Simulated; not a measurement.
# The cost of calculations on C2H11GeNSi

C2H11GeNSi (SMILES [CH3][GeH2][N](C)[SiH3]) has 16 atoms, and is taken here as neutral and with spin multiplicity 1. A run at the r²SCAN-D4/def2-SVP level (147 basis functions) needed 2.1 s, on 4 threads of an Arm Neoverse V1. Every run below took under ten seconds.

Neighbour distances include: Ge–N 1.84 Å, Ge–C 1.97 Å, Si–N 1.73 Å, C–N 1.45 Å. Single points, computed with an electronic-structure code. Each run used 4 threads of an Arm Neoverse V1.
- r²SCAN-D4 (def2-SVP, 147 functions; no search from other starts): 2.1 s; energy −2503.51958 hartree
- HF (STO-3G, 53 functions): 0.24 s; energy −2472.37292 hartree

No cost ratio is given, since the runs differ in settings.

The r²SCAN-D4/def2-SVP run was launched with `dft run input.yaml --threads 4 --pin off --max-ram 7830MiB --events-out events.jsonl --progress --plain --runs-dir runs`.

Each time is the wall time of a single run on a host shared with other jobs, which makes it rough. The times of the program are those of a development build of December 2026. Unless noted, its times include a search for a lower state from other starts. The results hold for the settings shown, and need not be converged.
